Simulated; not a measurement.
# C2H2F4O: results and run times by method

C2H2F4O (SMILES FCOC(F)(F)F) has 9 atoms, and is taken here as neutral and with spin multiplicity 1. A run at the CCSD(T)/def2-TZVPP level (245 basis functions) took 5.0 min, on 4 threads of an Arm Neoverse V1.

Neighbour distances: C–F 1.32 to 1.36 Å, C–O 1.35 to 1.40 Å, C–H 1.09 Å. Single points, run with an electronic-structure code. Each run used 4 threads of an Arm Neoverse V1.

| Method | Basis | Energy (hartree) | Correlation energy (hartree) | HOMO–LUMO gap (eV) | Dipole (D) | Wall time | Notes |
| --- | --- | --- | --- | --- | --- | --- | --- |
| BLYP-D4 | def2-TZVPP (245 functions) | −552.20313 | – | 9.12 | – | 1.9 s |  |
| revPBE-D4 | def2-TZVPP (245 functions) | −552.09530 | – | 9.23 | – | 2.0 s |  |
| B97M-V | def2-TZVPP (245 functions) | −552.09666 | – | 10.02 | – | 8.5 s |  |
| r²SCAN-D4 | def2-TZVPP (245 functions) | −552.02640 | – | 10.37 | 1.96 | 4.4 s | also forces |
| BHLYP-D4 | def2-TZVPP (245 functions) | −552.04099 | – | 14.35 | – | 2.8 s |  |
| HSE06-D4 | def2-TZVPP (245 functions) | −551.70023 | – | 11.15 | – | 2.9 s |  |
| PBE0-D4 | def2-TZVPP (245 functions) | −551.72337 | – | 11.93 | – | 2.6 s |  |
| B2PLYP | def2-TZVPP (245 functions) | −551.93977 | – | – | – | 5.5 s | 7 frozen orbitals |
| MP2 | def2-QZVPP (459 functions) | −551.47647 | −1.67893 | – | – | 21 s | 7 frozen orbitals |
| RPA@PBE | def2-TZVPP (245 functions) | −552.00465 | −2.32131 | – | – | 5.5 s | 7 frozen orbitals |
| CCSD(T) | def2-TZVPP (245 functions) | −551.37857 | −1.60487 | – | – | 5.0 min | 7 frozen orbitals |

At the same numerical settings on the same kind of machine, B2PLYP/def2-TZVPP took about 3.0 times as long as BLYP-D4/def2-TZVPP, RPA@PBE/def2-TZVPP about 3.0 times and CCSD(T)/def2-TZVPP about 160 times. No ratio to BLYP-D4/def2-TZVPP is drawn for r²SCAN-D4/def2-TZVPP or MP2/def2-QZVPP, since the runs differ in settings.

Neighbour distances: C–F 1.32 to 1.36 Å, C–O 1.35 to 1.40 Å, C–H 1.09 Å. Single points, computed with an electronic-structure code.

| Method | Basis | Energy (hartree) | Correlation energy (hartree) | HOMO–LUMO gap (eV) | Dipole (D) | Wall time | Hardware | Notes |
| --- | --- | --- | --- | --- | --- | --- | --- | --- |
| PBE-D4 | def2-TZVPP (245 functions) | −551.72254 | – | 9.20 | 1.88 | 3.7 s | 2 threads, AMD EPYC 7R13 (Zen 3) | also forces |
| MP2 | def2-QZVPP (459 functions) | −551.47647 | −1.67893 | – | – | 22 s | 1 × NVIDIA H100 + 2 threads, AMD EPYC 7R13 (Zen 3) | 7 frozen orbitals |
| CCSD(T) | def2-TZVPP (245 functions) | −551.37857 | −1.60486 | – | – | 32 s | 1 × NVIDIA H100 + 2 threads, AMD EPYC 7R13 (Zen 3) | 7 frozen orbitals |

No ratio to PBE-D4/def2-TZVPP is drawn for MP2/def2-QZVPP or CCSD(T)/def2-TZVPP, since the runs differ in hardware and settings. A busy host probably lengthened the runs of MP2/def2-QZVPP and CCSD(T)/def2-TZVPP.

Neighbour distances at the start: C–F 1.32 to 1.35 Å, C–O 1.34 to 1.40 Å, C–H 1.09 to 1.10 Å. Geometry optimisation, run with an electronic-structure code. Settings: def2-TZVP (229 functions). PBE0-D4 took 52 s on one NVIDIA H100 GPU and 2 threads of an AMD EPYC 7R13 (Zen 3). Result: energy −551.72263 hartree, dipole 2.02 D.

A busy host probably lengthened the run of PBE0-D4.

The CCSD(T)/def2-TZVPP (CPU) run was launched with `dft run in.yaml --threads 4 --pin off --events-out ev --progress --plain --max-ram 10444MiB`.

Times are wall-clock times, each measured once on a host shared with other jobs, which makes it rough. Other jobs may have used the GPU too. The times of the program are those of a development build of December 2026. Unless noted, its times include a search for a lower state from other starts. The results hold for the settings shown, and need not be converged.
